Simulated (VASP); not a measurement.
# How long does r²SCAN take for Zr3In2?

The system is a slab of composition Zr3In2. A run at the r²SCAN level (5 atoms, 11×11×1 k mesh) needed 18 min in VASP, with 1 MPI rank on an AMD EPYC (Zen 5).

Cell: 5 atoms, edges of 3.145, 3.145 and 23.879 Å, angles of 90°. Single point with forces and stress, computed with VASP 6.6.1. Settings: plane waves to 440 eV with PAW (In_d, Zr_sv); an 11×11×1 k mesh; no spin polarisation. r²SCAN took 18 min with 1 MPI rank on an AMD EPYC (Zen 5). Result: no gap, largest force 0.012 eV/Å.

The time of r²SCAN includes a first step with PBE, which took 3.2 min.

Another structure of this composition: 5 atoms, edges of 3.141, 3.141 and 26.908 Å, angles of 90°. Single point with forces and stress, run with VASP 6.6.1. Settings: plane waves to 400 eV with PAW (In_d, Zr_sv); an 8×8×1 k mesh; no spin polarisation. PBEsol took 4.8 min with 1 MPI rank on an Intel Xeon (Emerald Rapids). Result: no gap, largest force 0.496 eV/Å.

Each step of the r²SCAN run was launched with `mpirun -np 1 vasp_std > vasp.out`.

Each time is the wall time of a single run on a host shared with other jobs, which makes it rough. The results hold for the settings shown, and need not be converged.
